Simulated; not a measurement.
# C3H3Mg: results and run times by method

C3H3Mg has 7 atoms, and is taken here with a charge of −1 and with spin multiplicity 1. A run at the CCSD(T)/def2-SVPD level (105 basis functions) took 16 s, on 2 threads of an Intel Xeon at 2.5 GHz (Skylake/Cascade Lake). Every run below took under a minute.

Neighbour distances: Mg–C 2.10 to 2.28 Å, C–C 1.26 to 1.46 Å, Mg–H 1.73 Å, C–H 1.10 Å. Single points, run with an electronic-structure code. Each one ran with 2 threads of an Intel Xeon at 2.5 GHz (Skylake/Cascade Lake).

| Method | Basis | Energy (hartree) | Correlation energy (hartree) | HOMO–LUMO gap (eV) | Wall time | Notes |
| --- | --- | --- | --- | --- | --- | --- |
| PBE0 | def2-TZVPD (173 functions) | −315.91373 | – | 3.95 | 6.6 s | also forces |
| MP2 | def2-TZVPPD (197 functions) | −315.60024 | −0.69721 | – | 8.4 s | 4 frozen orbitals |
| CCSD(T) | def2-SVPD (105 functions) | −315.21994 | −0.51753 | – | 16 s | 4 frozen orbitals |

No ratio to PBE0/def2-TZVPD is drawn for MP2/def2-TZVPPD or CCSD(T)/def2-SVPD, since the runs differ in settings.

Another geometry was used too. Neighbour distances: Mg–C 2.05 to 2.25 Å, C–C 1.24 to 1.50 Å, Mg–H 1.67 Å, C–H 1.11 Å. Single point, run with an electronic-structure code. Settings: def2-SVPD (105 functions); no search from other starts. r²SCAN-D4 took 3.3 s on 2 threads of an Intel Xeon at 2.5 GHz (Skylake/Cascade Lake). Result: energy −315.86975 hartree, HOMO–LUMO gap 3.47 eV.

The CCSD(T)/def2-SVPD run was launched with `dft run input.yaml --threads 2 --pin off --max-ram 4350MiB --events-out events.jsonl --progress --plain --runs-dir runs`.

Times are wall-clock times, each measured once on a host shared with other jobs, which makes it rough. The times of the program are those of a development build of December 2026. Unless noted, its times include a search for a lower state from other starts. The results hold for the settings shown, and need not be converged.
